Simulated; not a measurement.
# CH3F4NbO at 3 levels of theory: results, times and hardware

CH3F4NbO (SMILES C[O][Nb]([F])([F])([F])[F]) has 10 atoms, and is taken here as neutral and with spin multiplicity 3, which need not be its ground state. A run at the PBE0/def2-SVPD level (193 basis functions) finished in 2.1 min, on 2 threads of an Arm Neoverse V1. Every run below took under five minutes.

Neighbour distances: Nb–F 1.80 to 2.16 Å, Nb–O 1.77 Å, C–O 1.36 Å, C–H 1.10 Å. Single points, run with an electronic-structure code. Settings: unrestricted. Each run used 2 threads of an Arm Neoverse V1.
- r²SCAN-D4 (def2-SVP, 130 functions; no search from other starts; core potential): 8.1 s; energy −570.99284 hartree
- HF (STO-3G, 60 functions): 12 s; energy −4221.30988 hartree

No ratio is drawn from the two times, since the runs differ in settings.

Another geometry was used too. Neighbour distances: Nb–F 1.86 to 1.87 Å, Nb–O 1.81 Å, C–O 1.40 Å, C–H 1.10 Å. Single point, run with an electronic-structure code. Settings: def2-SVPD (193 functions); unrestricted; core potential. PBE0 took 2.1 min on 2 threads of an Arm Neoverse V1. Result: energy −570.67270 hartree.

The PBE0/def2-SVPD run was launched with `dft run input.yaml --threads 2 --pin off --max-ram 6090MiB --events-out events.jsonl --progress --plain --runs-dir runs`.

Times are wall-clock times, each measured once on a shared host, where other jobs can slow it. The times of the program are those of a development build of December 2026. Unless noted, its times include a search for a lower state from other starts. Results belong to these settings; their convergence is not shown here.
